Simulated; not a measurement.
# Timings for C2H2LiNaSi: HF and r²SCAN

C2H2LiNaSi has 7 atoms, and is taken here as neutral and with spin multiplicity 1. A run at the r²SCAN-D4/def2-SVP level (80 basis functions) took 1.7 s, on 2 threads of an Arm Neoverse V2. Every run below took under ten seconds.

Neighbour distances include: Si–C 1.85 Å, Li–Si 2.52 Å, Na–Li 2.61 Å, C–C 1.21 Å. Single points, run with an electronic-structure code. Each one ran with 2 threads of an Arm Neoverse V2.
- r²SCAN-D4 (def2-SVP, 80 functions; no search from other starts): 1.7 s; energy −536.26009 hartree
- HF (STO-3G, 35 functions): 0.12 s; energy −528.65654 hartree

No ratio is drawn from the two times, since the runs differ in settings.

The r²SCAN-D4/def2-SVP run was launched with `dft run input.yaml --threads 2 --pin off --max-ram 4350MiB --events-out events.jsonl --progress --plain --runs-dir runs`.

Each time is the wall time of a single run on a host shared with other jobs, which makes it rough. The program was a development build of December 2026, and later builds may differ in speed. Unless noted, its times include a search for a lower state from other starts. The results hold for the settings shown, and need not be converged.
